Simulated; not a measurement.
# CH5B2N at 6 levels of theory: results, times and hardware

CH5B2N has 9 atoms, and is taken here as neutral and with spin multiplicity 1. A run at the CCSD(T)/def2-TZVPP level (194 basis functions) finished in 54 s, on 2 threads of an Intel Xeon Platinum 8259CL (Cascade Lake). Every run below took under a minute.

Neighbour distances include: C–N 1.28 Å, B–N 1.46 Å, B–B 1.58 Å, C–H 1.08 Å. Single points, computed with an electronic-structure code. Settings: def2-TZVPP (194 functions). Each run used 2 threads of an Intel Xeon Platinum 8259CL (Cascade Lake).
- PBE-D4: 3.1 s; energy −145.36943 hartree
- r²SCAN-D4: 4.3 s; energy −145.47688 hartree
- B3LYP-D4: 4.0 s; energy −145.58790 hartree
- PBE0-D4: 4.5 s; energy −145.38326 hartree, HOMO–LUMO gap 5.34 eV
- ωB97M-V: 12 s; energy −145.48815 hartree
- CCSD(T) (4 frozen orbitals): 54 s; energy −145.22163 hartree, correlation energy −0.65306 hartree

With matching settings and hardware, r²SCAN-D4 took about 1.4 times as long as PBE-D4, ωB97M-V about 3.9 times and CCSD(T) about 18 times.

The CCSD(T) run was launched with `dft run in.yaml --threads 2 --pin off --events-out ev --progress --plain --max-ram 4352MiB`.

Each time is the wall time of a single run on a host shared with other jobs, which makes it rough. The times of the program are those of a development build of December 2026. Unless noted, its times include a search for a lower state from other starts. Results belong to these settings; their convergence is not shown here.
